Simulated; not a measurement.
C5H6F3 at 3 levels of theory: results, times and hardware

C5H6F3 (SMILES C=C[C+](C)C(F)(F)F) has 14 atoms, and is taken here with a charge of +1 and with spin multiplicity 1. A run at the CCSD(T)/def2-SVP level (142 basis functions) took 44 s, on 4 threads of an Arm Neoverse V1. Every run below took under a minute.

Neighbour distances: C–F 1.32 to 1.33 Å, C–C 1.37 to 1.54 Å, C–H 1.09 to 1.11 Å. Single points, computed with an electronic-structure code. Each one ran with 4 threads of an Arm Neoverse V1.

Method   Basis                       Energy (hartree)  Correlation energy (hartree)  Wall time  Notes
MP2      def2-TZVPP (332 functions)  −492.56457        −1.51850                      10 s       8 frozen orbitals
CCSD(T)  def2-SVP (142 functions)    −491.73767        −1.28097                      44 s       8 frozen orbitals

No cost ratio is given, since the runs differ in settings.

Another geometry was used too. Neighbour distances: C–F 1.32 to 1.33 Å, C–C 1.36 to 1.54 Å, C–H 1.08 to 1.10 Å. Single point, run with an electronic-structure code. Settings: def2-SVP (142 functions); no search from other starts. r²SCAN-D4 took 1.9 s on 4 threads of an Arm Neoverse V1. Result: energy −492.72339 hartree.

The CCSD(T)/def2-SVP run was launched with:
    dft run input.yaml --threads 4 --pin off --max-ram 7830MiB --events-out events.jsonl --progress --plain --runs-dir runs

Each time is the wall time of a single run on a shared host, where other jobs can slow it. The program was a development build of December 2026, and later builds may differ in speed. Unless noted, its times include a search for a lower state from other starts. The results hold for the settings shown, and need not be converged.
